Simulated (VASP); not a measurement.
# PrTe at 2 levels of theory: results, times and hardware

The system is a crystal of composition PrTe. A run at the r²SCAN level (2 atoms, 5×5×5 k mesh) took 79 s in VASP, with 1 MPI rank on an Intel Xeon 6975P-C (Granite Rapids). Every run below took under five minutes.

Cell: 2 atoms, space group Pm-3m, edges of 3.908 Å, angles of 90°, 29.83 Å³ per atom. Single points with populations, run with VASP 6.6.1. Settings: spin-polarised.

| Method | Basis | k mesh | Gap (eV) | Pressure (GPa) | Net moment (μB) | Wall time | Hardware |
| --- | --- | --- | --- | --- | --- | --- | --- |
| PBE | PAW (Pr, Te), 520 eV | 7×7×7 | none | −0.1 | 2.95 | 84 s | 1 MPI rank, Intel Xeon Platinum 8488C (Sapphire Rapids) |
| r²SCAN | PAW (Pr, Te), 800 eV | 5×5×5 | none | 1.3 | 2.98 | 79 s | 1 MPI rank, Intel Xeon 6975P-C (Granite Rapids) |

No ratio is drawn from the two times, since the runs differ in hardware and settings. The time of r²SCAN includes a first step with PBE, which took 31 s.

Each step of the r²SCAN run was launched with `mpirun -np 1 vasp_std > vasp.out`.

Each time is the wall time of a single run on a shared host, where other jobs can slow it. Some runs may not have reached the lowest state. Results belong to these settings; their convergence is not shown here.
